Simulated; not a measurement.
# What PBE and HSE06 cost for CaSi11O24

The system is a supercell of composition CaSi11O24. A run at the HSE06 level (36 atoms, 1×1×1 shifted k mesh) finished in 35 s, on 8 threads of an AMD EPYC 9R45 (Zen 5), building on an earlier run. Every run below took under a minute.

Cell: 36 atoms, edges of 7.454, 7.454 and 10.042 Å, angles of 70.3°, 70.3° and 71.4°, 13.36 Å³ per atom. Single points with forces, computed with an electronic-structure code. Settings: a 1×1×1 shifted k mesh; no spin polarisation. Hardware for each run: 8 threads of an AMD EPYC 9R45 (Zen 5).

| Method | Basis | Gap (eV) | Largest force (eV/Å) | Wall time | Notes |
| --- | --- | --- | --- | --- | --- |
| PBE | PAW (an earlier set), 550 eV | 0.05 | 0.029 | 2.2 s |  |
| r²SCAN | PAW (an earlier set), 500 eV | 0.06 | 0.461 | 3.4 s |  |
| HSE06 | PAW (an earlier set), 420 eV | 0.41 | 0.542 | 35 s | started from an earlier run; also populations and analysis of states |

No ratio to PBE is drawn for r²SCAN or HSE06, since the runs differ in settings. At one k point in this cell, the results of HSE06 may be off.

The HSE06 run was launched with `dft run input.yaml --threads 8 --pin off --max-ram 19783MiB --backend cpu --events-out ev --progress --plain --runs-dir out`.

Times are wall-clock times, each measured once on a host shared with other jobs, which makes it rough. The program was a development build of December 2026, and later builds may differ in speed. Gaps lie between the cell's highest filled and lowest empty level on the k mesh. The 1×1×1 mesh is coarse, and a denser one would cost more. Results belong to these settings; their convergence is not shown here.
